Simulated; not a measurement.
What HF and r²SCAN cost for GaGeSiH4Cl

GaGeSiH4Cl has 8 atoms, and is taken here as neutral and with spin multiplicity 1. A run at the r²SCAN-D4/def2-SVP level (120 basis functions) took 2.9 s, on 2 threads of an Intel Xeon Platinum 8259CL (Cascade Lake). Every run below took under ten seconds.

Neighbour distances include: Ge–Cl 2.35 Å, Ga–Cl 2.47 Å, Ge–Si 2.59 Å, Ge–H 1.64 Å. No bond of normal length joins GaGeSiH3Cl and H, which come within 1.89 Å. Single points, run with an electronic-structure code. Each run used 2 threads of an Intel Xeon Platinum 8259CL (Cascade Lake).

Method     Basis                     Energy (hartree)  HOMO–LUMO gap (eV)  Wall time  Notes
r²SCAN-D4  def2-SVP (120 functions)  −4753.12412       2.85                2.9 s      no search from other starts
HF         STO-3G (58 functions)     −4695.01245       –                   3.3 s

No cost ratio is given, since the runs differ in settings.

The r²SCAN-D4/def2-SVP run was launched with:
    dft run input.yaml --threads 2 --pin off --max-ram 4350MiB --events-out events.jsonl --progress --plain --runs-dir runs

Times are wall-clock times, each measured once on a host shared with other jobs, which makes it rough. The program was a development build of December 2026, and later builds may differ in speed. Unless noted, its times include a search for a lower state from other starts. Results belong to these settings; their convergence is not shown here.
